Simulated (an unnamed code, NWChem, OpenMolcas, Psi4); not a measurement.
# The cost of calculations on BNH2Cl

BNH2Cl has 5 atoms, and is taken here with a charge of +1 and with spin multiplicity 1. A run at the CCSD(T)/def2-TZVP level (111 basis functions) took 22 s in the unnamed code, on 1 thread of an Arm Neoverse V2.

Neighbour distances: B–Cl 1.75 Å, B–N 1.38 Å, N–H 1.01 Å. Single points, computed with the unnamed code.

| Method | Basis | Energy (hartree) | Correlation energy (hartree) | Wall time | Hardware | Notes |
| --- | --- | --- | --- | --- | --- | --- |
| PBE | STO-3G (21 functions) | −534.39126 | – | 1.1 s | 1 thread, Arm Neoverse V1 |  |
| revPBE | STO-3G (21 functions) | −534.60062 | – | 1.1 s | 1 thread, Arm Neoverse V1 |  |
| r²SCAN | STO-3G (21 functions) | −534.65014 | – | 2.5 s | 1 thread, Arm Neoverse V1 |  |
| HF | STO-3G (21 functions) | −533.61619 | – | 0.14 s | 1 thread, Arm Neoverse V1 |  |
| B3LYP | STO-3G (21 functions) | −534.68959 | – | 1.2 s | 1 thread, Arm Neoverse V1 |  |
| HSE06 | STO-3G (21 functions) | −534.45986 | – | 1.4 s | 1 thread, Arm Neoverse V1 |  |
| ωB97M-V | STO-3G (21 functions) | −534.74072 | – | 20 s | 1 thread, Arm Neoverse V1 |  |
| B2PLYP | STO-3G (21 functions) | −534.41428 | – | 1.5 s | 1 thread, Arm Neoverse V1 | 7 frozen orbitals |
| MP2 | STO-3G (21 functions) | −533.72991 | −0.11373 | 0.14 s | 1 thread, Arm Neoverse V1 | 7 frozen orbitals |
| RPA@PBE | STO-3G (21 functions) | −533.82843 | −0.23077 | 1.7 s | 1 thread, Arm Neoverse V1 | 7 frozen orbitals |
| CCSD(T) | STO-3G (21 functions) | −533.76008 | −0.14389 | 0.20 s | 1 thread, Arm Neoverse V1 | 7 frozen orbitals |
| CCSD(T) | def2-TZVP (111 functions) | −540.08720 | −0.51498 | 22 s | 1 thread, Arm Neoverse V2 | 7 frozen orbitals |
| CCSDT | STO-3G (21 functions) | −533.76137 | −0.14518 | 0.46 s | 1 thread, Arm Neoverse V1 | 7 frozen orbitals |
| CCSDT(Q) | STO-3G (21 functions) | −533.76113 | −0.14495 | 0.52 s | 1 thread, Arm Neoverse V1 | 7 frozen orbitals |
| CCSDTQ | STO-3G (21 functions) | −533.76102 | −0.14483 | 10 s | 1 thread, Arm Neoverse V1 | 7 frozen orbitals |
| full CI | STO-3G (21 functions) | −533.76095 | – | 64 s | 1 thread, Arm Neoverse V1 | 7 frozen orbitals |

On like hardware and at like settings, B2PLYP/STO-3G took about 1.3 times as long as PBE/STO-3G, RPA@PBE/STO-3G about 1.5 times and full CI/STO-3G about 57 times. No ratio to PBE/STO-3G is drawn for some of the others, because of different hardware or settings or a very short run. CCSDTQ/STO-3G lies 0.94 millihartree below CCSD(T)/STO-3G.

The geometry is the same as above. Single points, computed with Psi4 1.11. Settings: def2-TZVP (111 functions).

| Method | Energy (hartree) | Correlation energy (hartree) | HOMO–LUMO gap (eV) | Hardware | Notes |
| --- | --- | --- | --- | --- | --- |
| PBE | −540.46757 | – | 2.48 | 1 thread, AMD EPYC 9R45 (Zen 5) |  |
| r²SCAN | −540.67991 | – | 3.04 | 1 thread, Intel Xeon 6975P-C (Granite Rapids) | also forces |
| HF | −539.57222 | – | 11.66 | 1 thread, Intel Xeon Platinum 8259CL (Cascade Lake) | also forces |
| ωB97X-V | −540.66207 | – | 9.49 | 1 thread, AMD EPYC 9R45 (Zen 5) |  |
| B2PLYP | −540.55985 | – | – | 1 thread, Intel Xeon Platinum 8375C (Ice Lake) | 7 frozen orbitals; density fitting for correlation |
| MP2 | −540.03692 | −0.46469 | – | 1 thread, Intel Xeon Platinum 8259CL (Cascade Lake) | 7 frozen orbitals |
| MP3 | −540.06271 | −0.49049 | – | 1 thread, AMD EPYC 9R45 (Zen 5) | 7 frozen orbitals |
| CCSD | −540.06455 | −0.49233 | – | 1 thread, Intel Xeon Platinum 8488C (Sapphire Rapids) | 7 frozen orbitals |

MP2 gives 94 % of the correlation energy of CCSD.

The geometry is the same as above. Single points, run with OpenMolcas 26.06. Settings: def2-TZVP (111 functions). Each one ran with 1 thread of an Intel Xeon 6975P-C (Granite Rapids).

| Method | Energy (hartree) | Correlation energy (hartree) | HOMO–LUMO gap (eV) | Notes |
| --- | --- | --- | --- | --- |
| PBE | −540.46757 | – | 2.48 |  |
| r²SCAN | −540.67996 | – | 3.04 |  |
| HF | −539.57222 | – | 11.66 |  |
| PBE0 | −540.50627 | – | 4.80 |  |
| B2PLYP | −540.55987 | – | – | 7 frozen orbitals |
| MP2 | −540.03692 | −0.46469 | – | 7 frozen orbitals |
| CCSD(T) | −540.08720 | −0.51498 | – | 7 frozen orbitals; Cholesky decomposition |

The geometry is the same as above. Single points, computed with NWChem 7.3.0. Settings: def2-TZVP (111 functions). Each run used 1 thread of an Intel Xeon Platinum 8259CL (Cascade Lake).

| Method | Energy (hartree) | Correlation energy (hartree) | HOMO–LUMO gap (eV) | Notes |
| --- | --- | --- | --- | --- |
| PBE | −540.46757 | – | 2.48 |  |
| HF | −539.57222 | – | 11.66 |  |
| PBE0 | −540.50627 | – | 4.80 |  |
| MP2 | −540.03692 | −0.46469 | – | 7 frozen orbitals |
| CCSD(T) | −540.08720 | −0.51498 | – | 7 frozen orbitals |

MP2 gives 90 % of the correlation energy of CCSD(T).

The CCSD(T)/def2-TZVP (unnamed code) run was launched with `dft run run.yaml --threads 1 --pin off --max-ram 3480MiB --events-out events.jsonl --progress --plain --runs-dir runs`.

Each time is the wall time of a single run on a host shared with other jobs, which makes it rough. The unnamed code was a development build of December 2026, and later builds may differ in speed. Unless noted, its times include a search for a lower state from other starts. The results hold for the settings shown, and need not be converged.
